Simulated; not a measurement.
# CH4LiMgN at 6 levels of theory: results, times and hardware

CH4LiMgN (SMILES [Li][Mg][CH2]N) has 8 atoms, and is taken here as neutral and with spin multiplicity 1. A run at the CCSD(T)/def2-TZVPP level (169 basis functions) needed 85 s, on 2 threads of an Arm Neoverse N1.

Neighbour distances include: Mg–C 2.15 Å, Li–Mg 2.81 Å, C–N 1.49 Å, N–H 1.01 Å. Single points, run with an electronic-structure code. Settings: def2-TZVPP (169 functions). Each one ran with 2 threads of an Arm Neoverse N1.
- PBE-D4: 2.9 s; energy −302.58928 hartree
- r²SCAN-D4: 6.5 s; energy −302.76091 hartree
- B3LYP-D4: 4.0 s; energy −302.89408 hartree
- PBE0-D4: 4.0 s; energy −302.61831 hartree, HOMO–LUMO gap 2.75 eV
- ωB97M-V: 15 s; energy −302.78160 hartree
- CCSD(T) (3 frozen orbitals): 85 s; energy −302.38115 hartree, correlation energy −0.69098 hartree

On like hardware and at like settings, r²SCAN-D4 took about 2.2 times as long as PBE-D4, ωB97M-V about 5.2 times and CCSD(T) about 29 times.

The CCSD(T) run was launched with `dft run in.yaml --threads 2 --pin off --events-out ev --progress --plain --max-ram 4352MiB`.

Times are wall-clock times, each measured once on a shared host, where other jobs can slow it. The times of the program are those of a development build of December 2026. Unless noted, its times include a search for a lower state from other starts. The results hold for the settings shown, and need not be converged.
